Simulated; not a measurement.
# The cost of calculations on C2H6AlB

C2H6AlB has 10 atoms, and is taken here as neutral and with spin multiplicity 1. A run at the CCSD(T)/def2-TZVPP level (219 basis functions) finished in 23 s, on 2 threads of an AMD EPYC 9R45 (Zen 5). Every run below took under a minute.

Neighbour distances include: Al–C 1.92 to 2.07 Å, Al–B 2.13 Å, C–C 1.52 Å, B–C 1.46 Å. Single points, computed with an electronic-structure code. Settings: def2-TZVPP (219 functions). Hardware for each run: 2 threads of an AMD EPYC 9R45 (Zen 5).
- PBE-D4: 1.1 s; energy −346.81653 hartree
- r²SCAN-D4: 1.9 s; energy −347.01118 hartree
- B3LYP-D4: 1.5 s; energy −347.14630 hartree
- PBE0-D4: 1.4 s; energy −346.85887 hartree, HOMO–LUMO gap 5.53 eV
- ωB97M-V: 4.0 s; energy −347.02481 hartree
- CCSD(T) (8 frozen orbitals): 23 s; energy −346.41606 hartree, correlation energy −0.59694 hartree

With matching settings and hardware, r²SCAN-D4 took about 1.8 times as long as PBE-D4, ωB97M-V about 3.6 times and CCSD(T) about 21 times.

The CCSD(T) run was launched with `dft run in.yaml --threads 2 --pin off --events-out ev --progress --plain --max-ram 4352MiB`.

Each time is the wall time of a single run on a host shared with other jobs, which makes it rough. The program was a development build of December 2026, and later builds may differ in speed. Unless noted, its times include a search for a lower state from other starts. Results belong to these settings; their convergence is not shown here.
